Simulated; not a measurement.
CHGaPZn: results and run times by method

CHGaPZn (SMILES [Zn][P]1[CH-][Ga+]1) has 5 atoms, and is taken here as neutral and with spin multiplicity 2. A run at the r²SCAN-D4/def2-SVP level (100 basis functions) finished in 4.8 s, on 2 threads of an Intel Xeon Platinum 8259CL (Cascade Lake). Every run below took under five minutes.

Neighbour distances include: Ga–P 2.61 Å, Zn–P 2.57 Å, Ga–C 2.16 Å, C–P 1.68 Å. Single points, run with an electronic-structure code. Settings: unrestricted. Each one ran with 2 threads of an Intel Xeon Platinum 8259CL (Cascade Lake).

Method     Basis                     Energy (hartree)  Wall time  Notes
r²SCAN-D4  def2-SVP (100 functions)  −4083.52638       4.8 s      no search from other starts
HF         STO-3G (51 functions)     −4033.26604       60 s

No cost ratio is given, since the runs differ in settings. ⟨S²⟩ of the unrestricted determinant reaches 3.48, against 0.75 for a pure spin state.

The r²SCAN-D4/def2-SVP run was launched with:
    dft run input.yaml --threads 2 --pin off --max-ram 4350MiB --events-out events.jsonl --progress --plain --runs-dir runs

Each time is the wall time of a single run on a host shared with other jobs, which makes it rough. The program was a development build of December 2026, and later builds may differ in speed. Unless noted, its times include a search for a lower state from other starts. Results belong to these settings; their convergence is not shown here.
